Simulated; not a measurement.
# What PBE and RPA@PBE cost for Si3Se3

Si3Se3 has 6 atoms, and is taken here with a charge of −1 and with spin multiplicity 2. A run at the RPA@PBE/def2-TZVPD level (300 basis functions) needed 27 s, on 4 threads of an Arm Neoverse V1, building on an earlier run. Every run below took under a minute.

Neighbour distances: Si–Se 2.17 to 2.35 Å, Si–Si 2.34 Å. Single points, computed with an electronic-structure code. Settings: def2-TZVPD (300 functions); unrestricted; no search from other starts; started from an earlier run.

| Method | Energy (hartree) | Correlation energy (hartree) | Wall time | Hardware | Notes |
| --- | --- | --- | --- | --- | --- |
| PBE-D4 | −8071.88806 | – | 10 s | 4 threads, Arm Neoverse V2 |  |
| revPBE-D4 | −8072.64146 | – | 17 s | 4 threads, Arm Neoverse V1 |  |
| B97M-V | −8071.82991 | – | 59 s | 4 threads, Arm Neoverse V1 |  |
| r²SCAN-D4 | −8073.27078 | – | 37 s | 4 threads, Arm Neoverse V1 |  |
| PBE0-D4 | −8072.17731 | – | 31 s | 4 threads, Arm Neoverse V1 |  |
| r²SCAN0-D4 | −8073.22926 | – | 51 s | 4 threads, Arm Neoverse V1 |  |
| MP2 | −8067.63596 | −1.11601 | 42 s | 4 threads, Arm Neoverse V1 | 42 frozen orbitals |
| RPA@PBE | −8068.14746 | −1.73526 | 27 s | 4 threads, Arm Neoverse V1 | 42 frozen orbitals |

No ratio to PBE-D4 is drawn for the higher levels, since the runs differ in hardware.

The RPA@PBE run was launched with `dft run in.yaml --threads 4 --pin off --events-out ev --progress --plain --max-ram 4787MiB`.

Times are wall-clock times, each measured once on a shared host, where other jobs can slow it. The times of the program are those of a development build of December 2026. The results hold for the settings shown, and need not be converged.
